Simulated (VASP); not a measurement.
# The cost of calculations on Cu

The system is a crystal of composition Cu. A relaxation of cell and atoms at the r²SCAN level (2 atoms, 8×8×8 k mesh) took 2.5 min in VASP, with 1 MPI rank on an Intel Xeon 6975P-C (Granite Rapids).

Starting cell: 2 atoms, space group Fd-3m, edges of 3.514 Å, angles of 60°, 15.35 Å³ per atom. Relaxations of cell and atoms, run with VASP 6.6.1. Settings: no spin polarisation.

| Method | Basis | k mesh | Relaxed volume (Å³/atom) | Gap (eV) | Wall time | Hardware |
| --- | --- | --- | --- | --- | --- | --- |
| PBE | PAW (Cu), 600 eV | 14×14×14 | 19.24 | none | 4.3 min | 1 MPI rank, Intel Xeon Platinum 8259CL (Cascade Lake) |
| PBEsol | PAW (Cu), 600 eV | 16×16×16 | 17.98 | none | 2.2 min | 1 MPI rank, AMD EPYC (Zen 5) |
| r²SCAN | PAW (Cu), 600 eV | 8×8×8 | 18.16 | none | 2.5 min | 1 MPI rank, Intel Xeon 6975P-C (Granite Rapids) |
| r²SCAN | PAW (Cu), 660 eV | 15×15×15 | 18.20 | none | 18 min | 1 MPI rank, AMD EPYC (Zen 5) |

No ratio to PBE is drawn for r²SCAN (8×8×8 mesh) or r²SCAN (15×15×15 mesh), since the runs differ in hardware and settings. The time of r²SCAN (8×8×8 mesh) includes a first step with PBE, which took 11 s. The time of r²SCAN (15×15×15 mesh) includes a first relaxation with PBE, which took 2.3 min.

Each step of the r²SCAN (8×8×8 mesh) run was launched with `mpirun -np 1 vasp_std > vasp.out`.

Times are wall-clock times, each measured once on a host shared with other jobs, which makes it rough. Results belong to these settings; their convergence is not shown here.
